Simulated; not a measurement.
# The cost of calculations on CH6BClSSi

CH6BClSSi has 11 atoms, and is taken here as neutral and with spin multiplicity 1. A run at the CCSD(T)/def2-TZVPP level (272 basis functions) took 3.3 min, on 4 threads of an Arm Neoverse V1.

Neighbour distances include: Si–S 2.16 Å, C–Cl 1.83 Å, B–Cl 2.14 Å, B–Si 2.01 Å. Single points, computed with an electronic-structure code. Each run used 4 threads of an Arm Neoverse V1.

| Method | Basis | Energy (hartree) | Correlation energy (hartree) | HOMO–LUMO gap (eV) | Dipole (D) | Wall time | Notes |
| --- | --- | --- | --- | --- | --- | --- | --- |
| PBE-D4 | def2-TZVPP (272 functions) | −1213.91428 | – | 3.85 | 2.31 | 3.4 s | also forces |
| r²SCAN-D4 | def2-TZVPP (272 functions) | −1214.39133 | – | 4.43 | 2.32 | 7.0 s | also forces |
| PBE0-D4 | def2-TZVPP (272 functions) | −1214.02727 | – | 6.03 | – | 4.4 s |  |
| ωB97M-V | def2-TZVPP (272 functions) | −1214.40710 | – | 10.10 | 2.28 | 16 s | also forces |
| ωB97X-V | def2-TZVPP (272 functions) | −1214.32652 | – | 10.53 | – | 11 s |  |
| B2PLYP | def2-TZVPP (272 functions) | −1214.06749 | – | – | – | 7.5 s | 17 frozen orbitals |
| MP2 | def2-QZVPP (504 functions) | −1212.93888 | −0.83323 | – | – | 30 s | 17 frozen orbitals |
| CCSD(T) | def2-TZVPP (272 functions) | −1212.94739 | −0.87737 | – | – | 3.3 min | 17 frozen orbitals |

At the same numerical settings on the same kind of machine, r²SCAN-D4/def2-TZVPP took about 2.1 times as long as PBE-D4/def2-TZVPP, and ωB97M-V/def2-TZVPP about 4.6 times. No ratio to PBE-D4/def2-TZVPP is drawn for the other higher levels, since the runs differ in settings.

The CCSD(T)/def2-TZVPP run was launched with `dft run in.yaml --threads 4 --pin off --events-out ev --progress --plain --max-ram 10444MiB`.

Times are wall-clock times, each measured once on a host shared with other jobs, which makes it rough. The program was a development build of December 2026, and later builds may differ in speed. Unless noted, its times include a search for a lower state from other starts. Results belong to these settings; their convergence is not shown here.
